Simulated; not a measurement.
# How long does HSE06 take for Ga48AlN46?

The system is a supercell of composition Ga48AlN46 with a charge of +1 per cell. A run at the HSE06 level (95 atoms, 1×1×1 shifted k mesh) needed 97 s, on one NVIDIA H100 GPU and 4 threads of an AMD EPYC 7R13 (Zen 3), building on an earlier run. Every run below took under five minutes.

Cell: 95 atoms, edges of 11.150, 11.150 and 10.487 Å, angles of 90°, 90° and 120°, 11.88 Å³ per atom. Single points with forces, computed with an electronic-structure code. Settings: spin-polarised; total moment held. Each one ran with one NVIDIA H100 GPU and 4 threads of an AMD EPYC 7R13 (Zen 3).

| Method | Basis | k mesh | Gap (eV) | Largest force (eV/Å) | Net moment (μB) | Wall time | Notes |
| --- | --- | --- | --- | --- | --- | --- | --- |
| PBE | PAW (an earlier set), 420 eV | 2×2×2 shifted | 0.45 | 0.069 | 2.00 | 28 s | started from an earlier run; also populations, field gradients and analysis of states |
| r²SCAN | PAW (an earlier set), 500 eV | 1×1×1 shifted | 0.95 | 0.283 | 2.00 | 4.6 s |  |
| HSE06 | PAW (an earlier set), 420 eV | 1×1×1 shifted | 1.45 | 0.406 | 2.00 | 97 s | started from an earlier run; also populations, field gradients and analysis of states |

No ratio to PBE is drawn for r²SCAN or HSE06, since the runs differ in settings.

Each time is the wall time of a single run on a host shared with other jobs, which makes it rough. Other jobs may have used the GPU too. The program was a development build of December 2026, and later builds may differ in speed. With spin, its times can include a search for a lower state. Gaps lie between the cell's highest filled and lowest empty level on the k mesh. Results belong to these settings; their convergence is not shown here.
